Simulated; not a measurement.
# The cost of calculations on CHAlCaFO

CHAlCaFO has 6 atoms, and is taken here with a charge of −1 and with spin multiplicity 1. A run at the r²SCAN-D4/def2-SVPD level (125 basis functions) needed 3.3 s, on 2 threads of an Arm Neoverse V1. Every run below took under ten seconds.

Neighbour distances include: Ca–Al 3.21 Å, Ca–F 1.89 Å, Ca–O 1.99 Å, Ca–C 2.25 Å. Single points, run with an electronic-structure code. Each run used 2 threads of an Arm Neoverse V1.

| Method | Basis | Energy (hartree) | Wall time | Notes |
| --- | --- | --- | --- | --- |
| r²SCAN-D4 | def2-SVPD (125 functions) | −1133.40135 | 3.3 s | no search from other starts |
| HF | STO-3G (38 functions) | −1118.43759 | 0.24 s |  |

No cost ratio is given, since the runs differ in settings.

The r²SCAN-D4/def2-SVPD run was launched with `dft run input.yaml --threads 2 --pin off --max-ram 4350MiB --events-out events.jsonl --progress --plain --runs-dir runs`.

Each time is the wall time of a single run on a shared host, where other jobs can slow it. The program was a development build of December 2026, and later builds may differ in speed. Unless noted, its times include a search for a lower state from other starts. The results hold for the settings shown, and need not be converged.
